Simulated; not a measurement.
# Timings for In31CO48: PBE, HSE06 and more

The system is a supercell of composition In31CO48. A run at the HSE06 level (80 atoms, 1×1×1 k mesh) needed 5.1 min, on 8 threads of an Arm Neoverse V2, building on an earlier run. Every run below took under ten minutes.

Cell: 80 atoms, edges of 10.289 Å, angles of 90°, 13.61 Å³ per atom. Single points with forces, computed with an electronic-structure code. Settings: a 1×1×1 k mesh; spin-polarised; total moment held. Hardware for each run: 8 threads of an Arm Neoverse V2.
- PBE (plane waves to 420 eV with PAW (an earlier set); started from an earlier run): 7.2 s; gap 0.04 eV, largest force 0.011 eV/Å, net moment 1.00 μB
- r²SCAN (plane waves to 500 eV with PAW (an earlier set)): 39 s; gap 0.05 eV, largest force 0.426 eV/Å, net moment 1.00 μB
- HSE06 (plane waves to 420 eV with PAW (an earlier set); started from an earlier run; also populations, field gradients and analysis of states): 5.1 min; gap 0.25 eV, largest force 0.885 eV/Å, net moment 1.00 μB

No ratio to PBE is drawn for r²SCAN or HSE06, since the runs differ in settings. The gap is 0.21 eV wider with HSE06 than with PBE. At one k point in this cell, the results of HSE06 may be off.

The HSE06 run was launched with `dft run input.yaml --threads 8 --pin off --max-ram 19783MiB --backend cpu --events-out ev --progress --plain --runs-dir out`.

Times are wall-clock times, each measured once on a host shared with other jobs, which makes it rough. The program was a development build of December 2026, and later builds may differ in speed. With spin, its times can include a search for a lower state. Gaps lie between the cell's highest filled and lowest empty level on the k mesh. Results belong to these settings; their convergence is not shown here.
